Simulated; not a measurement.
# Timings for Mg2CrMn3S8: PBE and r²SCAN

The system is a crystal of composition Mg2CrMn3S8. A run at the r²SCAN level (14 atoms, 6×6×6 k mesh) needed 14 min, on 1 thread of an Arm Neoverse V1.

Cell: 14 atoms, space group R-3m, edges of 7.278 Å, angles of 60°, 19.48 Å³ per atom. Single points with forces, stress, populations and field gradients, computed with an electronic-structure code. Settings: a 6×6×6 k mesh; spin-polarised. Hardware for each run: 1 thread of an Arm Neoverse V1.

| Method | Basis | Gap (eV) | Pressure (GPa) | Largest force (eV/Å) | Net moment (μB) | Wall time |
| --- | --- | --- | --- | --- | --- | --- |
| PBE | PAW, 420 eV | none | −1.4 | 0.339 | 6.67 | 12 min |
| r²SCAN | PAW, 500 eV | none | −0.5 | 0.164 | 15.00 | 14 min |

No cost ratio is given, since the runs differ in settings.

The r²SCAN run was launched with `dft run input.yaml --threads 1 --pin off --max-ram 3072MiB --backend cpu --events-out ev --progress --plain --runs-dir out`.

Each time is the wall time of a single run on a host shared with other jobs, which makes it rough. The times of the program are those of a development build of December 2026. With spin, its times can include a search for a lower state. Results belong to these settings; their convergence is not shown here.
